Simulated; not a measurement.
# How long does CCSD(T) take for CHFOS?

CHFOS (SMILES OC(F)=S) has 5 atoms, and is taken here as neutral and with spin multiplicity 1. A run at the CCSD(T)/def2-TZVPP level (149 basis functions) needed 47 s, on 1 thread of an Arm Neoverse V1. Every run below took under a minute.

Neighbour distances: C–S 1.62 Å, C–F 1.35 Å, C–O 1.33 Å, O–H 0.98 Å. Single points, run with an electronic-structure code. Each run used 1 thread of an Arm Neoverse V1.
- PBE0 (def2-TZVPD, 172 functions; also forces): 6.0 s; energy −611.70487 hartree, HOMO–LUMO gap 5.68 eV, dipole 2.83 D
- CCSD(T) (def2-TZVPP, 149 functions; 8 frozen orbitals): 47 s; energy −611.22763 hartree, correlation energy −0.85969 hartree

No ratio is drawn from the two times, since the runs differ in settings.

Another geometry was used too. Neighbour distances: C–S 1.60 Å, C–F 1.35 Å, C–O 1.31 Å, O–H 0.97 Å. Single point, run with an electronic-structure code. Settings: def2-SVP (65 functions); no search from other starts. r²SCAN-D4 took 1.6 s on 1 thread of an Arm Neoverse V1. Result: energy −611.54015 hartree.

The CCSD(T)/def2-TZVPP run was launched with `dft run input.yaml --threads 1 --pin off --max-ram 2610MiB --events-out events.jsonl --progress --plain --runs-dir runs`.

Each time is the wall time of a single run on a shared host, where other jobs can slow it. The program was a development build of December 2026, and later builds may differ in speed. Unless noted, its times include a search for a lower state from other starts. Results belong to these settings; their convergence is not shown here.
